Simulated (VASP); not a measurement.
The cost of calculations on BaHfH6

The system is a crystal of composition BaHfH6. A run at the r²SCAN level (8 atoms, 8×6×6 k mesh) took 8.8 min in VASP, with 1 MPI rank on an AMD EPYC (Zen 5). Every run below took under ten minutes.

Cell: 8 atoms, space group Amm2, edges of 3.409, 5.700 and 5.700 Å, angles of 74.6°, 90° and 90°, 13.35 Å³ per atom. Single points with forces, stress and fields on a grid, run with VASP 6.6.1. Settings: an 8×6×6 k mesh; no spin polarisation. Hardware for each run: 1 MPI rank on an AMD EPYC (Zen 5).

Method  Basis                          Gap (eV)  Pressure (GPa)  Largest force (eV/Å)  Wall time
PBE     PAW (Ba_sv, H, Hf_pv), 500 eV  2.71      0.9             0.074                 2.0 min
r²SCAN  PAW (Ba_sv, H, Hf_pv), 550 eV  3.07      0.1             0.221                 8.8 min

No cost ratio is given, since the runs differ in settings. The time of r²SCAN includes a first step with PBE, which took 2.2 min.

Each step of the r²SCAN run was launched with:
    mpirun -np 1 vasp_std > vasp.out

Each time is the wall time of a single run on a host shared with other jobs, which makes it rough. Gaps are read on the k mesh, which can miss the band edges. The results hold for the settings shown, and need not be converged.
